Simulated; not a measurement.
# What HF and r²SCAN cost for CaSiPH5

CaSiPH5 (SMILES [SiH2+][CaH-][PH2]) has 8 atoms, and is taken here as neutral and with spin multiplicity 1. A run at the r²SCAN-D4/def2-SVP level (85 basis functions) finished in 8.1 s, on 1 thread of an AMD EPYC (Zen 3). Every run below took under ten seconds.

Neighbour distances include: Ca–P 2.62 Å, Ca–Si 3.02 Å, Ca–H 1.82 Å, P–H 1.37 Å. Single points, run with an electronic-structure code. Each one ran with 1 thread of an AMD EPYC (Zen 3).

| Method | Basis | Energy (hartree) | Wall time | Notes |
| --- | --- | --- | --- | --- |
| r²SCAN-D4 | def2-SVP (85 functions) | −1310.94442 | 8.1 s | no search from other starts |
| HF | STO-3G (36 functions) | −1295.23426 | 0.92 s |  |

No ratio is drawn from the two times, since the runs differ in settings.

The r²SCAN-D4/def2-SVP run was launched with `dft run input.yaml --threads 1 --pin off --max-ram 2610MiB --events-out events.jsonl --progress --plain --runs-dir runs`.

Each time is the wall time of a single run on a host shared with other jobs, which makes it rough. The times of the program are those of a development build of December 2026. Unless noted, its times include a search for a lower state from other starts. The results hold for the settings shown, and need not be converged.
